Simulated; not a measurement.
# CHOS2: results and run times by method

CHOS2 has 5 atoms, and is taken here with a charge of −1 and with spin multiplicity 1. A run at the CCSD(T)/def2-TZVPPD level (196 basis functions) finished in 66 s, on 2 threads of an Arm Neoverse V2. Every run below took under five minutes.

Neighbour distances: S–S 2.49 Å, S–O 1.72 Å, C–S 1.84 Å, C–H 1.11 Å. Single points, computed with an electronic-structure code. Settings: def2-TZVPPD (196 functions). Each run used 2 threads of an Arm Neoverse V2.

| Method | Energy (hartree) | Correlation energy (hartree) | HOMO–LUMO gap (eV) | Wall time | Notes |
| --- | --- | --- | --- | --- | --- |
| PBE-D4 | −909.83703 | – | – | 2.6 s |  |
| r²SCAN-D4 | −910.16968 | – | – | 5.5 s |  |
| B3LYP-D4 | −910.32355 | – | – | 3.4 s |  |
| PBE0-D4 | −909.88305 | – | 2.10 | 3.4 s |  |
| ωB97M-V | −910.21011 | – | – | 12 s |  |
| CCSD(T) | −909.12627 | −0.83417 | – | 66 s | 12 frozen orbitals |

On like hardware and at like settings, r²SCAN-D4 took about 2.1 times as long as PBE-D4, ωB97M-V about 4.4 times and CCSD(T) about 25 times. The highest filled level lies above zero in at least one run, where the extra charge is then held only by the finite basis.

The CCSD(T) run was launched with `dft run in.yaml --threads 2 --pin off --events-out ev --progress --plain --max-ram 4352MiB`.

Each time is the wall time of a single run on a host shared with other jobs, which makes it rough. The program was a development build of December 2026, and later builds may differ in speed. Unless noted, its times include a search for a lower state from other starts. Results belong to these settings; their convergence is not shown here.
